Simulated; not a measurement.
# Pb2O6: results and run times by method

Pb2O6 has 8 atoms, and is taken here as neutral and with spin multiplicity 1. A run at the CCSD(T)/def2-SVP level (136 basis functions) finished in 60 s, on 4 threads of an Arm Neoverse V2, building on an earlier run. Every run below took under five minutes.

Neighbour distances: Pb–Pb 3.46 Å, Pb–O 2.29 to 2.45 Å, O–O 1.31 to 1.54 Å. Single points, computed with an electronic-structure code. Settings: no search from other starts; core potential; started from an earlier run. Each one ran with 4 threads of an Arm Neoverse V2.

| Method | Basis | Energy (hartree) | Correlation energy (hartree) | HOMO–LUMO gap (eV) | Dipole (D) | Wall time | Notes |
| --- | --- | --- | --- | --- | --- | --- | --- |
| PBE-D4 | def2-TZVP (286 functions) | −836.73763 | – | 1.51 | – | 4.0 s |  |
| r²SCAN-D4 | def2-TZVP (286 functions) | −837.05149 | – | 1.83 | 1.91 | 9.0 s | also forces |
| CAM-B3LYP-D4 | def2-TZVP (286 functions) | −836.84639 | – | 6.57 | – | 8.5 s |  |
| PBE0-D4 | def2-TZVP (286 functions) | −836.57728 | – | 4.02 | – | 9.5 s |  |
| PBE-QIDH | def2-TZVP (286 functions) | −836.03085 | – | – | – | 15 s | 14 frozen orbitals |
| MP2 | def2-TZVP (286 functions) | −834.95894 | −2.30729 | – | – | 27 s | 14 frozen orbitals |
| RPA@PBE | def2-TZVP (286 functions) | −835.70424 | −3.23092 | – | – | 15 s | 14 frozen orbitals |
| CCSD(T) | def2-SVP (136 functions) | −833.51873 | −1.44398 | – | – | 60 s | 14 frozen orbitals |

No ratio to PBE-D4/def2-TZVP is drawn for the higher levels, because of different settings or a start from an earlier run.

The CCSD(T)/def2-SVP run was launched with `dft run in.yaml --threads 4 --pin off --events-out ev --progress --plain --max-ram 4787MiB`.

Each time is the wall time of a single run on a shared host, where other jobs can slow it. The times of the program are those of a development build of December 2026. Results belong to these settings; their convergence is not shown here.
